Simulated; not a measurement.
# The cost of calculations on Hf3ZrTe8

The system is a crystal of composition Hf3ZrTe8. A run at the r²SCAN level (12 atoms, 6×6×6 k mesh) finished in 6.6 min, on 4 threads of an Intel Xeon Platinum 8375C (Ice Lake). Every run below took under ten minutes.

Cell: 12 atoms, space group C2/m, edges of 8.189, 8.189 and 6.890 Å, angles of 90°, 90° and 58.1°, 32.70 Å³ per atom. Single points with forces and stress, run with an electronic-structure code. Settings: no spin polarisation. Hardware for each run: 4 threads of an Intel Xeon Platinum 8375C (Ice Lake).

| Method | Basis | k mesh | Gap (eV) | Pressure (GPa) | Largest force (eV/Å) | Wall time | Notes |
| --- | --- | --- | --- | --- | --- | --- | --- |
| PBE | PAW, 420 eV | 4×4×4 | none | −0.1 | 0.007 | 20 s |  |
| r²SCAN | PAW, 500 eV | 6×6×6 | none | −0.3 | 0.192 | 6.6 min | also bands on a path, DOS, populations and fields on a grid |

No ratio is drawn from the two times, since the runs differ in settings.

The r²SCAN run was launched with `dft run input.yaml --threads 4 --pin off --max-ram 8192MiB --backend cpu --events-out ev --progress --plain --runs-dir out`.

Times are wall-clock times, each measured once on a host shared with other jobs, which makes it rough. The program was a development build of December 2026, and later builds may differ in speed. The results hold for the settings shown, and need not be converged.
